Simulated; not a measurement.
# What r²SCAN and CCSD(T) cost for InAlSiNH4

InAlSiNH4 has 8 atoms, and is taken here with a charge of +1 and with spin multiplicity 1. A run at the CCSD(T)/def2-SVP level (96 basis functions) needed 6.3 s, on 1 thread of an Intel Xeon 6975P-C (Granite Rapids).

Neighbour distances include: In–N 2.27 Å, Al–Si 2.45 Å, Al–N 1.72 Å, Si–H 1.49 Å. Single points, computed with an electronic-structure code. Settings: core potential. Each run used 1 thread of an Intel Xeon 6975P-C (Granite Rapids).
- MP2 (def2-TZVPP, 221 functions; 15 frozen orbitals): 6.6 s; energy −777.36923 hartree, correlation energy −0.65866 hartree
- CCSD(T) (def2-SVP, 96 functions; 15 frozen orbitals): 6.3 s; energy −776.89273 hartree, correlation energy −0.44205 hartree

No cost ratio is given, since the runs differ in settings.

Another geometry was used too. Neighbour distances include: In–N 2.37 Å, Al–Si 2.43 Å, Al–N 1.74 Å, Si–H 1.48 Å. Single point, run with an electronic-structure code. Settings: def2-SVP (96 functions); no search from other starts; core potential. r²SCAN-D4 took 1.8 s on 1 thread of an Intel Xeon 6975P-C (Granite Rapids). Result: energy −778.78118 hartree, HOMO–LUMO gap 4.01 eV.

The CCSD(T)/def2-SVP run was launched with `dft run input.yaml --threads 1 --pin off --max-ram 2610MiB --events-out events.jsonl --progress --plain --runs-dir runs`.

Each time is the wall time of a single run on a host shared with other jobs, which makes it rough. The program was a development build of December 2026, and later builds may differ in speed. Unless noted, its times include a search for a lower state from other starts. Results belong to these settings; their convergence is not shown here.
